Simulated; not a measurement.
# How long does CCSD(T) take for C4H6FLi?

C4H6FLi has 12 atoms, and is taken here as neutral and with spin multiplicity 1. A run at the CCSD(T)/def2-SVP level (109 basis functions) took 12 s, on 2 threads of an Arm Neoverse V2. Every run below took under a minute.

Neighbour distances: C–C 1.34 to 1.47 Å, Li–F 1.62 Å, C–H 1.09 to 1.10 Å. No bond of normal length joins C4H6 and LiF, which come within 2.20 Å. Single points, run with an electronic-structure code. Each one ran with 2 threads of an Arm Neoverse V2.
- PBE0 (def2-TZVPD, 259 functions; also forces): 7.8 s; energy −263.21385 hartree, HOMO–LUMO gap 5.54 eV, dipole 5.46 D
- MP2 (def2-TZVPP, 258 functions; 5 frozen orbitals): 5.7 s; energy −262.93523 hartree, correlation energy −0.96003 hartree
- CCSD(T) (def2-SVP, 109 functions; 5 frozen orbitals): 12 s; energy −262.48535 hartree, correlation energy −0.81395 hartree

No ratio to PBE0/def2-TZVPD is drawn for MP2/def2-TZVPP or CCSD(T)/def2-SVP, since the runs differ in settings.

The CCSD(T)/def2-SVP run was launched with `dft run input.yaml --threads 2 --pin off --max-ram 4350MiB --events-out events.jsonl --progress --plain --runs-dir runs`.

Times are wall-clock times, each measured once on a host shared with other jobs, which makes it rough. The times of the program are those of a development build of December 2026. Unless noted, its times include a search for a lower state from other starts. The results hold for the settings shown, and need not be converged.
